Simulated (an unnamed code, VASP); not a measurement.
# The cost of calculations on PbTe2

The system is a crystal of composition PbTe2. A run at the HSE06 level (3 atoms, 6×6×4 k mesh) took 2.6 min in the unnamed code, on 2 threads of an Intel Xeon at 2.5 GHz (Skylake/Cascade Lake).

Cell: 3 atoms, space group P-3m1, edges of 4.577, 4.577 and 5.396 Å, angles of 90°, 90° and 120°, 32.63 Å³ per atom. Single points with forces and stress, run with the unnamed code. Settings: no spin polarisation. Hardware for each run: 2 threads of an Intel Xeon at 2.5 GHz (Skylake/Cascade Lake).

| Method | Basis | k mesh | Gap (eV) | Pressure (GPa) | Largest force (eV/Å) | Wall time | Notes |
| --- | --- | --- | --- | --- | --- | --- | --- |
| PBE | PAW, 420 eV | 6×6×6 | none | 1.7 | 0.145 | 9.1 s | also bands on a path |
| r²SCAN | PAW, 500 eV | 6×6×6 | none | 0.9 | 0.009 | 12 s | also bands on a path |
| HSE06 | PAW, 420 eV | 6×6×4 | none | −0.1 | 0.060 | 2.6 min |  |

No ratio to PBE is drawn for r²SCAN or HSE06, since the runs differ in settings.

The cell is the same as above. Single points with forces and stress, computed with VASP 6.6.1. Settings: plane waves to 520 eV with PAW (Pb_d, Te); no spin polarisation.

| Method | k mesh | Gap (eV) | Pressure (GPa) | Largest force (eV/Å) | Notes |
| --- | --- | --- | --- | --- | --- |
| PBE | 6×6×4 | none | 1.6 | 0.129 |  |
| r²SCAN+rVV10 | 6×6×4 | none | 0.2 | 0.009 | also fields on a grid |
| HSE06 | 6×6×2 | none | −0.5 | 0.074 |  |

Starting cell: 3 atoms, space group P-3m1, edges of 4.574, 4.574 and 5.340 Å, angles of 90°, 90° and 120°, 32.26 Å³ per atom. Relaxation of cell and atoms, computed with the unnamed code. Settings: plane waves to 500 eV with PAW; a 6×6×4 k mesh; no spin polarisation. r²SCAN+rVV10 took 62 s on 2 threads of an Intel Xeon at 2.5 GHz (Skylake/Cascade Lake). Result: relaxed volume 32.63 Å³/atom, no gap.

The HSE06 (unnamed code) run was launched with `dft run input.yaml --threads 2 --pin off --max-ram 2211MiB --backend cpu --events-out ev --progress --plain --runs-dir out`.

Times are wall-clock times, each measured once on a host shared with other jobs, which makes it rough. The times of the unnamed code are those of a development build of December 2026. The 6×6×2 mesh is coarse. The results hold for the settings shown, and need not be converged.
